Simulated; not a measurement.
What PBE and RPA@PBE cost for CHP2

CHP2 has 4 atoms, and is taken here as neutral and with spin multiplicity 2. A run at the RPA@PBE/cc-pVDZ level (55 basis functions) finished in 18 s, on 1 thread of an Arm Neoverse V1. Every run below took under five minutes.

Neighbour distances: P–P 2.12 Å, C–P 1.64 Å, C–H 1.08 Å. Single points, run with an electronic-structure code. Settings: unrestricted. Each run used 1 thread of an Arm Neoverse V1.

Method   Basis                   Energy (hartree)  Correlation energy (hartree)  Wall time  Notes
PBE      cc-pVDZ (55 functions)  −720.89269        –                             15 s
r²SCAN   cc-pVDZ (55 functions)  −721.18594        –                             31 s
HF       cc-pVDZ (55 functions)  −719.81916        –                             5.5 s
B3LYP    cc-pVDZ (55 functions)  −721.28930        –                             11 s
PBE0     cc-pVDZ (55 functions)  −720.95077        –                             12 s
ωB97M-V  cc-pVDZ (55 functions)  −721.19069        –                             63 s
B2PLYP   cc-pVDZ (55 functions)  −720.94812        –                             22 s       11 frozen orbitals
MP2      6-31G (37 functions)    −719.82419        −0.13271                      6.0 s      11 frozen orbitals; density fitting; also forces
RPA@PBE  cc-pVDZ (55 functions)  −720.31496        −0.54192                      18 s       11 frozen orbitals

No ratio to PBE/cc-pVDZ is drawn for the higher levels, because of different settings or searches for a lower state. ⟨S²⟩ of the unrestricted determinant reaches 2.14, against 0.75 for a pure spin state.

The RPA@PBE/cc-pVDZ run was launched with:
    dft run in.yaml --threads 1 --pin off --events-out ev --progress --plain --max-ram 2393MiB

Each time is the wall time of a single run on a shared host, where other jobs can slow it. The times of the program are those of a development build of December 2026. Unless noted, its times include a search for a lower state from other starts. The results hold for the settings shown, and need not be converged.
